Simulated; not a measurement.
How long does r²SCAN take for AlSiNH3Br?

AlSiNH3Br (SMILES [SiH2]=[N][AlH][Br]) has 7 atoms, and is taken here as neutral and with spin multiplicity 1. A run at the r²SCAN-D4/def2-SVP level (97 basis functions) took 6.0 s, on 1 thread of an AMD EPYC (Zen 3). Every run below took under ten seconds.

Neighbour distances include: Al–Br 2.25 Å, Si–N 1.62 Å, Al–N 1.77 Å, Si–H 1.46 Å. Single points, computed with an electronic-structure code. Hardware for each run: 1 thread of an AMD EPYC (Zen 3).

Method     Basis                    Energy (hartree)  HOMO–LUMO gap (eV)  Wall time  Notes
r²SCAN-D4  def2-SVP (97 functions)  −3162.08655       3.63                6.0 s      no search from other starts
HF         STO-3G (44 functions)    −3124.79443       –                   1.4 s

No ratio is drawn from the two times, since the runs differ in settings.

The r²SCAN-D4/def2-SVP run was launched with:
    dft run input.yaml --threads 1 --pin off --max-ram 2610MiB --events-out events.jsonl --progress --plain --runs-dir runs

Each time is the wall time of a single run on a shared host, where other jobs can slow it. The program was a development build of December 2026, and later builds may differ in speed. Unless noted, its times include a search for a lower state from other starts. The results hold for the settings shown, and need not be converged.
